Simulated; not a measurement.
# Timings for CH2GeO: HF and r²SCAN

CH2GeO has 5 atoms, and is taken here with a charge of −1 and with spin multiplicity 2. A run at the r²SCAN-D4/def2-SVPD level (97 basis functions) needed 5.1 s, on 2 threads of an Arm Neoverse N1. Every run below took under ten seconds.

Neighbour distances: Ge–O 1.61 Å, Ge–C 1.91 Å, C–H 1.11 Å. No bond of normal length joins CHGeO and H, which come within 1.93 Å. Single points, computed with an electronic-structure code. Settings: unrestricted. Each one ran with 2 threads of an Arm Neoverse N1.
- r²SCAN-D4 (def2-SVPD, 97 functions; no search from other starts): 5.1 s; energy −2191.01967 hartree
- HF (STO-3G, 30 functions): 1.9 s; energy −2163.79286 hartree

No ratio is drawn from the two times, since the runs differ in settings. ⟨S²⟩ of the unrestricted determinant reaches 1.33, against 0.75 for a pure spin state.

The r²SCAN-D4/def2-SVPD run was launched with `dft run input.yaml --threads 2 --pin off --max-ram 4350MiB --events-out events.jsonl --progress --plain --runs-dir runs`.

Times are wall-clock times, each measured once on a host shared with other jobs, which makes it rough. The program was a development build of December 2026, and later builds may differ in speed. Unless noted, its times include a search for a lower state from other starts. Results belong to these settings; their convergence is not shown here.
